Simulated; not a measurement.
# How long does r²SCAN take for C2H5AlLi?

C2H5AlLi has 9 atoms, and is taken here as neutral and with spin multiplicity 2. A run at the r²SCAN-D4/def2-SVP level (80 basis functions) took 2.3 s, on 2 threads of an Intel Xeon at 2.7 GHz. Every run below took under ten seconds.

Neighbour distances include: Al–C 1.98 to 2.20 Å, Li–Al 2.51 Å, C–C 1.58 Å, Li–C 2.17 Å. Single points, computed with an electronic-structure code. Settings: unrestricted. Hardware for each run: 2 threads of an Intel Xeon at 2.7 GHz.
- r²SCAN-D4 (def2-SVP, 80 functions; no search from other starts): 2.3 s; energy −328.85271 hartree
- HF (STO-3G, 29 functions): 0.53 s; energy −323.97845 hartree

No ratio is drawn from the two times, since the runs differ in settings.

The r²SCAN-D4/def2-SVP run was launched with `dft run input.yaml --threads 2 --pin off --max-ram 4350MiB --events-out events.jsonl --progress --plain --runs-dir runs`.

Times are wall-clock times, each measured once on a shared host, where other jobs can slow it. The times of the program are those of a development build of December 2026. Unless noted, its times include a search for a lower state from other starts. Results belong to these settings; their convergence is not shown here.
